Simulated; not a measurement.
# W31InS63 at 3 levels of theory: results, times and hardware

The system is a supercell of composition W31InS63. A run at the HSE06 level (95 atoms, 1×1×1 shifted k mesh) needed 2.0 min, on one NVIDIA H100 GPU and 4 threads of an AMD EPYC 7R13 (Zen 3), building on an earlier run. Every run below took under five minutes.

Cell: 95 atoms, edges of 12.508, 12.508 and 12.165 Å, angles of 90°, 90° and 120°, 17.35 Å³ per atom. Single points with forces, run with an electronic-structure code. Settings: spin-polarised; total moment held. Hardware for each run: one NVIDIA H100 GPU and 4 threads of an AMD EPYC 7R13 (Zen 3).
- PBE (plane waves to 420 eV with PAW (an earlier set); 2×2×2 shifted mesh; started from an earlier run; also populations, field gradients and analysis of states): 42 s; gap 0.17 eV, largest force 0.126 eV/Å, net moment 1.00 μB
- r²SCAN (plane waves to 500 eV with PAW (an earlier set); 1×1×1 shifted mesh): 7.5 s; gap 0.31 eV, largest force 0.319 eV/Å, net moment 1.00 μB
- HSE06 (plane waves to 420 eV with PAW (an earlier set); 1×1×1 shifted mesh; started from an earlier run; also populations, field gradients and analysis of states): 2.0 min; largest force 0.530 eV/Å

No ratio to PBE is drawn for r²SCAN or HSE06, since the runs differ in settings. At one k point in this cell, the results of HSE06 may be off.

Each time is the wall time of a single run on a shared host, where other jobs can slow it. Other jobs may have used the GPU too. The times of the program are those of a development build of December 2026. With spin, its times can include a search for a lower state. Gaps lie between the cell's highest filled and lowest empty level on the k mesh. Results belong to these settings; their convergence is not shown here.
